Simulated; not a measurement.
# The cost of calculations on BSi63C63

The system is a supercell of composition BSi63C63 with a charge of −2 per cell. A run at the HSE06 level (127 atoms, 1×1×1 shifted k mesh) needed 69 s, on one NVIDIA H100 GPU and 4 threads of an AMD EPYC 7R13 (Zen 3), building on an earlier run.

Cell: 127 atoms, edges of 12.388 Å, angles of 60°, 10.58 Å³ per atom. Single points with forces, computed with an electronic-structure code. Settings: spin-polarised; total moment held. Hardware for each run: one NVIDIA H100 GPU and 4 threads of an AMD EPYC 7R13 (Zen 3).

| Method | Basis | k mesh | Gap (eV) | Largest force (eV/Å) | Net moment (μB) | Wall time | Notes |
| --- | --- | --- | --- | --- | --- | --- | --- |
| PBE | PAW (an earlier set), 420 eV | 2×2×2 shifted | none | 0.500 | 1.00 | 26 s | started from an earlier run; also populations, field gradients and analysis of states |
| r²SCAN | PAW (an earlier set), 500 eV | 2×2×2 shifted | none | 0.661 | 1.00 | 9.1 s |  |
| HSE06 | PAW (an earlier set), 420 eV | 1×1×1 shifted | – | 0.184 | – | 69 s | started from an earlier run; also populations, field gradients and analysis of states |

No ratio to PBE is drawn for r²SCAN or HSE06, since the runs differ in settings. At one k point in this cell, the results of HSE06 may be off.

Each time is the wall time of a single run on a shared host, where other jobs can slow it. Other jobs may have used the GPU too. The program was a development build of December 2026, and later builds may differ in speed. With spin, its times can include a search for a lower state. The results hold for the settings shown, and need not be converged.
